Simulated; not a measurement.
# The cost of calculations on C2HS

C2HS has 4 atoms, and is taken here as neutral and with spin multiplicity 2. A geometry optimisation at the r²SCAN-D4/6-31G level (33 basis functions) finished in 39 s, on 1 thread of an Arm Neoverse V1. Every run below took under five minutes.

Neighbour distances at the start: C–S 1.70 Å, C–C 1.22 Å, C–H 1.09 Å. Geometry optimisation, computed with an electronic-structure code. Settings: 6-31G (33 functions); unrestricted. r²SCAN-D4 took 39 s on 1 thread of an Arm Neoverse V1. Result: energy −474.70162 hartree, dipole 2.44 D.

Neighbour distances at the start: C–S 1.60 Å, C–C 1.23 Å, C–H 1.06 Å. Geometry optimisation, computed with an electronic-structure code. Settings: def2-SVP (51 functions); unrestricted. PBE-D4 took 64 s on 2 threads of an Intel Xeon Platinum 8259CL (Cascade Lake). Result: energy −474.45420 hartree, dipole 1.24 D.

The r²SCAN-D4/6-31G run was launched with `dft run input.yaml --threads 1 --pin off --max-ram 2048MiB --backend cpu --events-out ev --progress --plain --runs-dir out`.

Times are wall-clock times, each measured once on a shared host, where other jobs can slow it. The times of the program are those of a development build of December 2026. Unless noted, its times include a search for a lower state from other starts. Results belong to these settings; their convergence is not shown here.
